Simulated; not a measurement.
# How long does CCSD(T) take for CH9NO2Si2?

CH9NO2Si2 (SMILES CO[Si](N)(O)[SiH3]) has 15 atoms, and is taken here as neutral and with spin multiplicity 1. A run at the CCSD(T)/def2-TZVPP level (334 basis functions) finished in 18 s, on one NVIDIA H100 GPU and 2 threads of an AMD EPYC 7R13 (Zen 3). Every run below took under a minute.

Neighbour distances include: Si–Si 2.35 Å, Si–O 1.64 Å, Si–N 1.71 Å, C–O 1.41 Å. Single points, computed with an electronic-structure code. Each run used one NVIDIA H100 GPU and 2 threads of an AMD EPYC 7R13 (Zen 3).

| Method | Basis | Energy (hartree) | Correlation energy (hartree) | HOMO–LUMO gap (eV) | Dipole (D) | Wall time | Notes |
| --- | --- | --- | --- | --- | --- | --- | --- |
| PBE-D4 | def2-TZVPP (334 functions) | −827.37637 | – | 5.58 | 1.47 | 7.0 s | also forces |
| r²SCAN-D4 | def2-TZVPP (334 functions) | −827.77817 | – | 6.16 | 1.45 | 6.5 s | also forces |
| PBE0-D4 | def2-TZVPP (334 functions) | −827.44620 | – | 7.71 | – | 8.0 s |  |
| ωB97M-V | def2-TZVPP (334 functions) | −827.81867 | – | 11.51 | 1.37 | 18 s | also forces |
| ωB97X-V | def2-TZVPP (334 functions) | −827.78685 | – | 12.05 | – | 13 s |  |
| B2PLYP | def2-TZVPP (334 functions) | −827.53638 | – | – | – | 11 s | 14 frozen orbitals |
| MP2 | def2-QZVPP (638 functions) | −826.63572 | −1.19650 | – | – | 9.0 s | 14 frozen orbitals |
| CCSD(T) | def2-TZVPP (334 functions) | −826.61618 | −1.20776 | – | – | 18 s | 14 frozen orbitals |

No ratio to PBE-D4/def2-TZVPP is drawn for the higher levels, because of different settings or a GPU on a shared host.

The CCSD(T)/def2-TZVPP run was launched with `dft run in.yaml --threads 2 --pin off --events-out ev --progress --plain --max-ram 32768MiB --backend cuda --devices 0, --max-vram 18GiB`.

Times are wall-clock times, each measured once on a shared host, where other jobs can slow it. Other jobs may have used the GPU too. The program was a development build of December 2026, and later builds may differ in speed. Unless noted, its times include a search for a lower state from other starts. The results hold for the settings shown, and need not be converged.
